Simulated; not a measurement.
# Timings for Zn33Se32: r²SCAN and HSE06

The system is a supercell of composition Zn33Se32 with a charge of +1 per cell. A run at the HSE06 level (65 atoms, 1×1×1 shifted k mesh) finished in 79 s, on one NVIDIA H100 GPU and 11 threads of an AMD EPYC 7R13 (Zen 3). Every run below took under five minutes.

Cell: 65 atoms, edges of 11.267 Å, angles of 90°, 22.00 Å³ per atom. Single points with forces, populations and analysis of states, run with an electronic-structure code. Settings: a 1×1×1 shifted k mesh; spin-polarised; symmetry off. Each one ran with one NVIDIA H100 GPU and 11 threads of an AMD EPYC 7R13 (Zen 3).

| Method | Basis | Gap (eV) | Largest force (eV/Å) | Net moment (μB) | Wall time |
| --- | --- | --- | --- | --- | --- |
| r²SCAN | PAW, 500 eV | 0.45 | 0.047 | 1.00 | 10 s |
| HSE06 | PAW, 420 eV | – | 0.165 | – | 79 s |

No ratio is drawn from the two times, since the runs differ in settings. At one k point in this cell, the results of HSE06 may be off.

The HSE06 run was launched with `dft run in.yaml --threads 11 --pin off --max-ram 102600MiB --runs-dir r --events-out ev --progress --plain --backend cuda --devices 0, --max-vram 75GiB`.

Times are wall-clock times, each measured once on a shared host, where other jobs can slow it. Other jobs may have used the GPU too. The program was a development build of December 2026, and later builds may differ in speed. With spin, its times can include a search for a lower state. Gaps lie between the cell's highest filled and lowest empty level on the k mesh. The results hold for the settings shown, and need not be converged.
